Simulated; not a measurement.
# What PBE and CCSDT(Q) cost for AlBN

AlBN has 3 atoms, and is taken here as neutral and with spin multiplicity 4, which need not be its ground state. A run at the CCSDT(Q)/cc-pVTZ level (94 basis functions) finished in 40 s, on one NVIDIA H100 GPU and 2 threads of an AMD EPYC 7R13 (Zen 3). Every run below took under a minute.

Neighbour distances: Al–N 1.76 Å, Al–B 2.08 Å. Single points, computed with an electronic-structure code. Settings: cc-pVTZ (94 functions).

| Method | Energy (hartree) | Correlation energy (hartree) | Wall time | Hardware | Notes |
| --- | --- | --- | --- | --- | --- |
| PBE | −321.53943 | – | 6.5 s | 1 × NVIDIA H100 + 2 threads, AMD EPYC 7R13 (Zen 3) | unrestricted |
| r²SCAN | −321.70955 | – | 3.8 s | 1 × NVIDIA H100 + 2 threads, AMD EPYC 7R13 (Zen 3) | unrestricted |
| HF | −320.85531 | – | 13 s | 1 thread, AMD EPYC 7R13 (Zen 3) | unrestricted |
| B3LYP | −321.79642 | – | 4.6 s | 1 × NVIDIA H100 + 2 threads, AMD EPYC 7R13 (Zen 3) | unrestricted |
| PBE0 | −321.55639 | – | 6.5 s | 1 × NVIDIA H100 + 2 threads, AMD EPYC 7R13 (Zen 3) | unrestricted |
| ωB97M-V | −321.72206 | – | 7.0 s | 1 × NVIDIA H100 + 2 threads, AMD EPYC 7R13 (Zen 3) | unrestricted |
| B2PLYP | −321.58801 | – | 16 s | 1 × NVIDIA H100 + 2 threads, AMD EPYC 7R13 (Zen 3) | 7 frozen orbitals; unrestricted |
| RPA@PBE | −321.33655 | −0.54747 | 10 s | 1 × NVIDIA H100 + 2 threads, AMD EPYC 7R13 (Zen 3) | 7 frozen orbitals; unrestricted |
| CCSD(T) | −321.16481 | −0.33493 | 17 s | 1 × NVIDIA H100 + 2 threads, AMD EPYC 7R13 (Zen 3) | 7 frozen orbitals; restricted open-shell |
| CCSDT(Q) | −321.17289 | −0.34300 | 40 s | 1 × NVIDIA H100 + 2 threads, AMD EPYC 7R13 (Zen 3) | 7 frozen orbitals; restricted open-shell |

No ratio to PBE is drawn for the higher levels, because of different settings or searches for a lower state. ⟨S²⟩ of the unrestricted determinant reaches 4.54, against 3.75 for a pure spin state. CCSDT(Q) lies 8.08 millihartree below CCSD(T). The T1 diagnostic reaches 0.077, so coupled cluster is less dependable here than usual.

The CCSDT(Q) run was launched with `dft run in.yaml --threads 2 --pin off --events-out ev --progress --plain --max-ram 24576MiB --backend cuda --devices 0, --max-vram 18GiB`.

Times are wall-clock times, each measured once on a shared host, where other jobs can slow it. Other jobs may have used the GPU too. The program was a development build of December 2026, and later builds may differ in speed. Unless noted, its times include a search for a lower state from other starts. The results hold for the settings shown, and need not be converged.
